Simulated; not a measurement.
# What PBE and PBE0 cost for GaH2I

GaH2I has 4 atoms, and is taken here as neutral and with spin multiplicity 3, which need not be its ground state. A run at the PBE0-D4/def2-TZVP level (110 basis functions) finished in 1.8 s, on 4 threads of an Arm Neoverse V2.

Neighbour distances: Ga–I 2.51 Å, Ga–H 1.57 Å. Single points, computed with an electronic-structure code. Settings: def2-TZVP (110 functions); unrestricted; no search from other starts; core potential. Hardware for each run: 4 threads of an Arm Neoverse V2.

| Method | Energy (hartree) | Wall time | Notes |
| --- | --- | --- | --- |
| PBE-D4 | −2223.34805 | 1.1 s | started from an earlier run |
| r²SCAN-D4 | −2223.75831 | 2.5 s | started from an earlier run |
| PBE0-D4 | −2223.40628 | 1.8 s |  |

No ratio to PBE-D4 is drawn for r²SCAN-D4 or PBE0-D4, because of different settings or a start from an earlier run.

The PBE0-D4 run was launched with `dft run in.yaml --threads 4 --pin off --events-out ev --progress --plain --max-ram 3916MiB`.

Each time is the wall time of a single run on a shared host, where other jobs can slow it. The times of the program are those of a development build of December 2026. The results hold for the settings shown, and need not be converged.
